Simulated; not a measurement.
# What PBEsol and HSE06 cost for C63Bi

The system is a supercell of composition C63Bi. A run at the HSE06 level (64 atoms, 1×1×1 shifted k mesh) finished in 71 s, on one NVIDIA H100 GPU and 2 threads of an AMD EPYC 7R13 (Zen 3). Every run below took under five minutes.

Cell: 64 atoms, edges of 7.108 Å, angles of 90°, 5.61 Å³ per atom. Single point with forces, populations and analysis of states, computed with an electronic-structure code. Settings: plane waves to 420 eV with PAW; a 1×1×1 shifted k mesh; spin-polarised; symmetry off. HSE06 took 71 s on one NVIDIA H100 GPU and 2 threads of an AMD EPYC 7R13 (Zen 3). Result: largest force 0.484 eV/Å.

At one k point in this cell, the results of HSE06 may be off.

Starting cell: 64 atoms, edges of 7.108 Å, angles of 90°, 5.61 Å³ per atom. Its atoms' positions may differ from those above. Relaxation of the atoms, computed with an electronic-structure code. Further output: populations. Settings: plane waves to 420 eV with PAW; a 1×1×1 shifted k mesh; spin-polarised; symmetry off. PBEsol took 41 s on one NVIDIA H100 GPU and 2 threads of an AMD EPYC 7R13 (Zen 3). Result: gap 0.23 eV, net moment 1.00 μB.

The HSE06 run was launched with `dft run in.yaml --threads 2 --pin off --max-ram 30400MiB --runs-dir r --events-out ev --progress --plain --backend cuda --devices 0, --max-vram 18GiB`.

Each time is the wall time of a single run on a shared host, where other jobs can slow it. Other jobs may have used the GPU too. The times of the program are those of a development build of December 2026. With spin, its times can include a search for a lower state. Gaps lie between the cell's highest filled and lowest empty level on the k mesh. The 1×1×1 mesh is coarse, and a denser one would cost more. Results belong to these settings; their convergence is not shown here.
